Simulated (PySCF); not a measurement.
# How long does CCSD(T) take for BPH5?

BPH5 (SMILES B[PH3+]) has 7 atoms, and is taken here with a charge of +1 and with spin multiplicity 1. A run at the CCSD(T)/ma-def2-TZVP level (106 basis functions) took 14 s in PySCF, on 1 thread of an AMD EPYC 7R43 (Zen 3).

Neighbour distances: B–P 1.96 Å, P–H 1.41 to 1.42 Å, B–H 1.20 Å. Single points, computed with PySCF 2.14.0 (with in-house routines).
- PBE-D3(BJ) (def2-TZVP, 98 functions; density fitting): 6.7 s on 1 thread of an Intel Xeon at 2.5 GHz; energy −368.68811 hartree, HOMO–LUMO gap 4.95 eV
- HF (ma-def2-TZVP, 106 functions; density fitting): 0.39 s on 1 thread of an AMD EPYC 7R43 (Zen 3); energy −368.06925 hartree, HOMO–LUMO gap 14.49 eV
- LC-ωPBE (def2-TZVPD, 125 functions; density fitting): 13 s on 1 thread of an Intel Xeon at 2.5 GHz; energy −368.78120 hartree, HOMO–LUMO gap 12.78 eV
- MP2 (ma-def2-TZVP, 106 functions; 6 frozen orbitals): 1.9 s on 1 thread of an AMD EPYC 7R43 (Zen 3); energy −368.30397 hartree, correlation energy −0.23471 hartree
- CCSD(T) (ma-def2-TZVP, 106 functions; 6 frozen orbitals): 14 s on 1 thread of an AMD EPYC 7R43 (Zen 3); energy −368.35706 hartree, correlation energy −0.28781 hartree

No ratio to PBE-D3(BJ)/def2-TZVP is drawn for LC-ωPBE/def2-TZVPD, MP2/ma-def2-TZVP or CCSD(T)/ma-def2-TZVP, since the runs differ in hardware or settings. MP2/ma-def2-TZVP gives 82 % of the correlation energy of CCSD(T)/ma-def2-TZVP.

Times are wall-clock times, each measured once on a shared host, where other jobs can slow it. Results belong to these settings; their convergence is not shown here.
